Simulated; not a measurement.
# CH2AlO at 3 levels of theory: results, times and hardware

CH2AlO (SMILES [C]1[O][AlH2-]1) has 5 atoms, and is taken here with a charge of −1 and with spin multiplicity 1. A run at the CCSD(T)/def2-TZVPPD level (159 basis functions) took 19 s, on 2 threads of an Arm Neoverse V1. Every run below took under a minute.

Neighbour distances: Al–O 1.85 Å, Al–C 1.94 Å, C–O 1.31 Å, Al–H 1.61 to 1.62 Å. Single points, run with an electronic-structure code. Hardware for each run: 2 threads of an Arm Neoverse V1.

| Method | Basis | Energy (hartree) | Wall time | Notes |
| --- | --- | --- | --- | --- |
| r²SCAN-D4 | def2-SVPD (83 functions) | −356.66093 | 1.2 s | no search from other starts |
| HF | STO-3G (21 functions) | −351.14130 | 0.08 s |  |

No ratio is drawn from the two times, since the runs differ in settings.

Another geometry was used too. Neighbour distances: Al–O 2.01 Å, Al–C 2.09 Å, C–O 1.24 Å, Al–H 1.63 Å. Single point, computed with an electronic-structure code. Settings: def2-TZVPPD (159 functions). CCSD(T) (7 frozen orbitals) took 19 s on 2 threads of an Arm Neoverse V1. Result: energy −356.32425 hartree, correlation energy −0.53530 hartree.

The CCSD(T)/def2-TZVPPD run was launched with `dft run input.yaml --threads 2 --pin off --max-ram 4350MiB --events-out events.jsonl --progress --plain --runs-dir runs`.

Times are wall-clock times, each measured once on a shared host, where other jobs can slow it. The times of the program are those of a development build of December 2026. Unless noted, its times include a search for a lower state from other starts. The results hold for the settings shown, and need not be converged.
